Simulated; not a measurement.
How long does HSE06 take for Al47O72?

The system is a supercell of composition Al47O72. A run at the HSE06 level (119 atoms, 1×1×1 shifted k mesh) needed 2.6 min, on one NVIDIA H100 GPU and 4 threads of an AMD EPYC 7R13 (Zen 3). Every run below took under five minutes.

Cell: 119 atoms, edges of 9.548, 9.548 and 13.014 Å, angles of 90°, 90° and 120°, 8.63 Å³ per atom. Single point with forces, populations and analysis of states, computed with an electronic-structure code. Settings: plane waves to 420 eV with PAW; a 1×1×1 shifted k mesh; spin-polarised; symmetry off. HSE06 took 2.6 min on one NVIDIA H100 GPU and 4 threads of an AMD EPYC 7R13 (Zen 3). Result: gap 0.58 eV, largest force 1.066 eV/Å, net moment 3.00 μB.

The forces show that the atoms are well away from equilibrium.

Starting cell: 119 atoms, edges of 9.548, 9.548 and 13.014 Å, angles of 90°, 90° and 120°, 8.63 Å³ per atom. Its atoms' positions may differ from those above. Relaxation of the atoms, run with an electronic-structure code. Further output: populations. Settings: plane waves to 420 eV with PAW; a 1×1×1 shifted k mesh; spin-polarised; symmetry off. PBEsol took 22 s on one NVIDIA GB300 GPU and 8 threads of an Arm Neoverse V2. Result: gap 0.09 eV, net moment 3.00 μB.

The HSE06 run was launched with:
    dft run in.yaml --threads 4 --pin off --max-ram 42750MiB --runs-dir r --events-out ev --progress --plain --backend cuda --devices 0, --max-vram 37GiB

Times are wall-clock times, each measured once on a host shared with other jobs, which makes it rough. Other jobs may have used the GPU too. The times of the program are those of a development build of December 2026. With spin, its times can include a search for a lower state. Gaps lie between the cell's highest filled and lowest empty level on the k mesh. The 1×1×1 mesh is coarse, and a denser one would cost more. The results hold for the settings shown, and need not be converged.
